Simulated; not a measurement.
# What LDA and CCSD(T) cost for CH5NbO3

CH5NbO3 (SMILES [CH3][Nb](=[O])([OH])[OH]) has 10 atoms, and is taken here as neutral and with spin multiplicity 1. A run at the CCSD(T)/def2-TZVPP level (250 basis functions) needed 5.2 min, on 4 threads of an Arm Neoverse V1. Every run below took under ten minutes.

Neighbour distances: Nb–O 1.70 to 1.90 Å, Nb–C 2.16 Å, O–H 0.96 Å, C–H 1.09 Å. Single points, computed with an electronic-structure code. Settings: core potential. Each run used 4 threads of an Arm Neoverse V1.

| Method | Basis | Energy (hartree) | Correlation energy (hartree) | HOMO–LUMO gap (eV) | Dipole (D) | Wall time | Notes |
| --- | --- | --- | --- | --- | --- | --- | --- |
| LDA | def2-TZVPP (250 functions) | −321.98523 | – | 4.60 | – | 1.4 s |  |
| BLYP-D4 | def2-TZVPP (250 functions) | −324.02962 | – | 4.62 | – | 2.6 s |  |
| B97M-V | def2-TZVPP (250 functions) | −324.01974 | – | 5.24 | – | 12 s |  |
| r²SCAN-D4 | def2-TZVPP (250 functions) | −323.98593 | – | 5.11 | 1.10 | 5.5 s | also forces |
| HSE06-D4 | def2-TZVPP (250 functions) | −323.76268 | – | 6.15 | – | 3.4 s |  |
| PBE0-D4 | def2-TZVPP (250 functions) | −323.77628 | – | 6.94 | – | 3.3 s |  |
| ωB97X-V | def2-TZVPP (250 functions) | −323.94363 | – | 11.61 | – | 9.5 s |  |
| B2PLYP | def2-TZVPP (250 functions) | −323.81943 | – | – | – | 6.5 s | 4 frozen orbitals |
| MP2 | def2-QZVPP (459 functions) | −323.53214 | −1.49969 | – | – | 18 s | 4 frozen orbitals |
| RPA@PBE | def2-TZVPP (250 functions) | −323.98991 | −2.05893 | – | – | 6.5 s | 4 frozen orbitals |
| CCSD(T) | def2-TZVPP (250 functions) | −323.44524 | −1.42950 | – | – | 5.2 min | 4 frozen orbitals |

At the same numerical settings on the same kind of machine, B2PLYP/def2-TZVPP took about 4.5 times as long as LDA/def2-TZVPP, RPA@PBE/def2-TZVPP about 4.5 times and CCSD(T)/def2-TZVPP about 210 times. No ratio to LDA/def2-TZVPP is drawn for r²SCAN-D4/def2-TZVPP or MP2/def2-QZVPP, since the runs differ in settings.

The CCSD(T)/def2-TZVPP run was launched with `dft run in.yaml --threads 4 --pin off --events-out ev --progress --plain --max-ram 10444MiB`.

Times are wall-clock times, each measured once on a shared host, where other jobs can slow it. The times of the program are those of a development build of December 2026. Unless noted, its times include a search for a lower state from other starts. The results hold for the settings shown, and need not be converged.
